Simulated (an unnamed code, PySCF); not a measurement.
What PBE and CCSD(T) cost for CH7AlO

CH7AlO has 10 atoms, and is taken here as neutral and with spin multiplicity 1. A run at the CCSD(T)/def2-TZVPP level (202 basis functions) took 49 s in the unnamed code, on 2 threads of an Arm Neoverse V1. Every run below took under five minutes.

Neighbour distances include: Al–O 1.99 Å, C–O 1.43 Å, Al–H 1.60 Å, O–H 0.96 Å. Single points, computed with the unnamed code. Hardware for each run: 2 threads of an Arm Neoverse V1.

Method     Basis                       Energy (hartree)  Correlation energy (hartree)  HOMO–LUMO gap (eV)  Wall time  Notes
BLYP-D4    def2-TZVPP (202 functions)  −359.97622        –                             –                   2.2 s
PBE-D4     def2-TZVPP (202 functions)  −359.72331        –                             –                   2.2 s
B97M-V     def2-TZVPP (202 functions)  −359.93750        –                             –                   9.0 s
r²SCAN-D4  def2-TZVPP (202 functions)  −359.91530        –                             –                   4.0 s
HF         STO-3G (26 functions)       −354.31231        –                             –                   0.10 s
B3LYP-D4   def2-TZVPP (202 functions)  −360.05338        –                             –                   2.3 s
PBE0-D4    def2-TZVPP (202 functions)  −359.76033        –                             7.09                2.8 s
ωB97M-V    def2-TZVPP (202 functions)  −359.92775        –                             –                   9.5 s
PBE-QIDH   def2-TZVPP (202 functions)  −359.65619        –                             –                   5.5 s      7 frozen orbitals
MP2        def2-QZVPP (394 functions)  −359.34802        −0.56469                      –                   19 s       7 frozen orbitals
RPA@PBE    def2-TZVPP (202 functions)  −359.65174        −0.91940                      –                   4.7 s      7 frozen orbitals
CCSD(T)    def2-TZVPP (202 functions)  −359.35498        −0.58502                      –                   49 s       7 frozen orbitals

With matching settings and hardware, PBE-QIDH/def2-TZVPP took about 2.6 times as long as PBE-D4/def2-TZVPP, RPA@PBE/def2-TZVPP about 2.2 times and CCSD(T)/def2-TZVPP about 22 times. No ratio to PBE-D4/def2-TZVPP is drawn for MP2/def2-QZVPP, since the runs differ in settings.

Neighbour distances include: Al–O 1.99 Å, C–O 1.43 Å, Al–H 1.60 Å, O–H 0.96 Å. Single points, computed with PySCF 2.14.0. Settings: def2-TZVPP (202 functions); density fitting. Each run used 2 threads of an Intel Xeon Platinum 8559C (Emerald Rapids).

Method     Energy (hartree)  Correlation energy (hartree)  HOMO–LUMO gap (eV)  Dipole (D)  Notes
PBE-D4     −359.72342        –                             4.95                4.95
r²SCAN-D4  −359.91542        –                             5.81                5.06
ωB97M-V    −359.92784        –                             10.87               5.08
PBE-QIDH   −359.65616        –                             –                   –           7 frozen orbitals
MP2        −359.29640        −0.52647                      –                   –           7 frozen orbitals
CCSD(T)    −359.35536        −0.58543                      –                   –           7 frozen orbitals

MP2 gives 90 % of the correlation energy of CCSD(T).

Neighbour distances at the start include: Al–O 1.83 Å, C–O 1.35 Å, Al–H 1.55 to 1.65 Å, O–H 0.99 Å. Geometry optimisations, run with the unnamed code.

Method     Basis                    Energy (hartree)  Dipole (D)  Wall time  Hardware                    Notes
r²SCAN-D4  def2-SVP (81 functions)  −359.69003        5.37        36 s       2 threads, Arm Neoverse V1
PBE0       6-31G* (63 functions)    −359.67480        5.10        16 s       1 thread, Arm Neoverse V2   no search from other starts

No cost ratio is given, since the runs differ in hardware and settings.

The CCSD(T)/def2-TZVPP (unnamed code) run was launched with:
    dft run in.yaml --threads 2 --pin off --events-out ev --progress --plain --max-ram 4352MiB

Each time is the wall time of a single run on a shared host, where other jobs can slow it. The times of the unnamed code are those of a development build of December 2026. Unless noted, its times include a search for a lower state from other starts. The results hold for the settings shown, and need not be converged.
